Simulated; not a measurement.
# Timings for C5H8FNO: r²SCAN, CCSD(T) and more

C5H8FNO (SMILES OC1=C(F)CCCN1) has 16 atoms, and is taken here as neutral and with spin multiplicity 1. A run at the CCSD(T)/def2-SVP level (152 basis functions) finished in 2.5 min, on 2 threads of an Intel Xeon at 2.5 GHz (Skylake/Cascade Lake). Every run below took under five minutes.

Neighbour distances include: C–F 1.36 Å, C–O 1.35 Å, C–N 1.38 to 1.45 Å, C–C 1.35 to 1.53 Å. Single points, computed with an electronic-structure code. Each run used 2 threads of an Intel Xeon at 2.5 GHz (Skylake/Cascade Lake).

| Method | Basis | Energy (hartree) | Correlation energy (hartree) | Wall time | Notes |
| --- | --- | --- | --- | --- | --- |
| MP2 | def2-TZVPP (360 functions) | −424.40262 | −1.51060 | 54 s | 8 frozen orbitals |
| CCSD(T) | def2-SVP (152 functions) | −423.70379 | −1.30375 | 2.5 min | 8 frozen orbitals |

No ratio is drawn from the two times, since the runs differ in settings.

Another geometry was used too. Neighbour distances include: C–F 1.36 Å, C–O 1.36 Å, C–N 1.40 to 1.45 Å, C–C 1.33 to 1.53 Å. Single point, computed with an electronic-structure code. Settings: def2-SVP (152 functions); no search from other starts. r²SCAN-D4 took 6.0 s on 2 threads of an Intel Xeon at 2.5 GHz (Skylake/Cascade Lake). Result: energy −424.59418 hartree, HOMO–LUMO gap 5.24 eV.

The CCSD(T)/def2-SVP run was launched with `dft run input.yaml --threads 2 --pin off --max-ram 5220MiB --events-out events.jsonl --progress --plain --runs-dir runs`.

Times are wall-clock times, each measured once on a host shared with other jobs, which makes it rough. The times of the program are those of a development build of December 2026. Unless noted, its times include a search for a lower state from other starts. Results belong to these settings; their convergence is not shown here.
